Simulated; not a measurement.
# What LDA and r²SCAN cost for Ti16WN14

The system is a supercell of composition Ti16WN14. A run at the r²SCAN level (31 atoms, 3×3×3 k mesh) needed 9.5 s, on 8 threads of an AMD EPYC 9R45 (Zen 5). Every run below took under ten seconds.

Cell: 31 atoms, edges of 7.355 Å, angles of 109.5°, 9.88 Å³ per atom. Single points with forces, run with an electronic-structure code. Settings: a 3×3×3 k mesh; no spin polarisation. Each run used 8 threads of an AMD EPYC 9R45 (Zen 5).

| Method | Basis | Gap (eV) | Largest force (eV/Å) | Wall time |
| --- | --- | --- | --- | --- |
| LDA | PAW (an earlier set), 420 eV | none | 0.392 | 4.2 s |
| PBEsol | PAW (an earlier set), 420 eV | none | 0.184 | 4.2 s |
| r²SCAN | PAW (an earlier set), 500 eV | none | 0.194 | 9.5 s |

No ratio to LDA is drawn for r²SCAN, since the runs differ in settings.

The r²SCAN run was launched with `dft run input.yaml --threads 8 --pin off --max-ram 18841MiB --backend cpu --events-out ev --progress --plain --runs-dir out`.

Times are wall-clock times, each measured once on a shared host, where other jobs can slow it. The program was a development build of December 2026, and later builds may differ in speed. Results belong to these settings; their convergence is not shown here.
